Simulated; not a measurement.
# Timings for GeSiH4OCl2: PBE0 and B2GP-PLYP

GeSiH4OCl2 has 9 atoms, and is taken here with a charge of +1 and with spin multiplicity 2. A run at the B2GP-PLYP/def2-TZVPP level (261 basis functions) finished in 2.1 min, on 4 threads of an AMD EPYC 7B13 (Zen 3). Every run below took under five minutes.

Neighbour distances include: Ge–O 1.82 Å, Si–Cl 2.07 Å, Si–O 1.62 Å, Ge–H 1.54 Å. Single point, computed with an electronic-structure code. Settings: def2-SVPD (171 functions); unrestricted. PBE0 took 36 s on 2 threads of an Intel Xeon Platinum 8259CL (Cascade Lake). Result: energy −3362.84015 hartree.

Another geometry was used too. Neighbour distances include: Ge–O 1.79 Å, Si–Cl 2.05 Å, Si–O 1.60 Å, Ge–H 1.53 Å. Single point, computed with an electronic-structure code. Settings: def2-TZVPP (261 functions); unrestricted. B2GP-PLYP (25 frozen orbitals) took 2.1 min on 4 threads of an AMD EPYC 7B13 (Zen 3). Result: energy −3363.27516 hartree.

The B2GP-PLYP/def2-TZVPP run was launched with `dft run in.yaml --threads 4 --pin off --events-out ev --progress --plain --max-ram 10444MiB`.

Times are wall-clock times, each measured once on a host shared with other jobs, which makes it rough. The program was a development build of December 2026, and later builds may differ in speed. Unless noted, its times include a search for a lower state from other starts. Results belong to these settings; their convergence is not shown here.
